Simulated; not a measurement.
How long does r²SCAN take for MoH3?

The system is a crystal of composition MoH3. A run at the r²SCAN level (8 atoms, 12×12×10 k mesh) finished in 2.3 min, on 1 thread of an Arm Neoverse V2.

Cell: 8 atoms, space group P6_3/m, edges of 4.590, 4.590 and 2.956 Å, angles of 90°, 90° and 120°, 6.74 Å³ per atom. Single points with forces, stress, bands on a path, DOS, Bader charges and populations, computed with an electronic-structure code. Settings: a 12×12×10 k mesh; no spin polarisation. Each one ran with 1 thread of an Arm Neoverse V2.

Method  Basis        Gap (eV)  Pressure (GPa)  Largest force (eV/Å)  Wall time  Notes
PBE     PAW, 420 eV  none      0.0             0.000                 95 s
r²SCAN  PAW, 500 eV  none      −2.5            0.116                 2.3 min    also fields on a grid

No ratio is drawn from the two times, since the runs differ in settings.

The r²SCAN run was launched with:
    dft run input.yaml --threads 1 --pin off --max-ram 2560MiB --backend cpu --events-out ev --progress --plain --runs-dir out

Times are wall-clock times, each measured once on a host shared with other jobs, which makes it rough. The program was a development build of December 2026, and later builds may differ in speed. The results hold for the settings shown, and need not be converged.
